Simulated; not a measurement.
# The cost of calculations on Li65O32

The system is a supercell of composition Li65O32. A run at the HSE06 level (97 atoms, 1×1×1 shifted k mesh) finished in 36 s, on one NVIDIA GB300 GPU and 8 threads of an Arm Neoverse V2. Every run below took under a minute.

Cell: 97 atoms, edges of 9.160 Å, angles of 90°, 7.92 Å³ per atom. Single points with forces, populations and analysis of states, run with an electronic-structure code. Settings: a 1×1×1 shifted k mesh; spin-polarised; symmetry off. Hardware for each run: one NVIDIA GB300 GPU and 8 threads of an Arm Neoverse V2.

| Method | Basis | Gap (eV) | Largest force (eV/Å) | Net moment (μB) | Wall time |
| --- | --- | --- | --- | --- | --- |
| r²SCAN | PAW, 500 eV | 0.35 | 0.101 | 1.00 | 8.2 s |
| HSE06 | PAW, 420 eV | 0.58 | 0.066 | 1.00 | 36 s |

No cost ratio is given, since the runs differ in settings. At one k point in this cell, the results of HSE06 may be off.

The HSE06 run was launched with `dft run in.yaml --threads 8 --pin off --max-ram 118750MiB --runs-dir r --events-out ev --progress --plain --backend cuda --devices 0,`.

Times are wall-clock times, each measured once on a host shared with other jobs, which makes it rough. Other jobs may have used the GPU too. The times of the program are those of a development build of December 2026. With spin, its times can include a search for a lower state. Gaps lie between the cell's highest filled and lowest empty level on the k mesh. Some runs may not have reached the lowest state. Results belong to these settings; their convergence is not shown here.
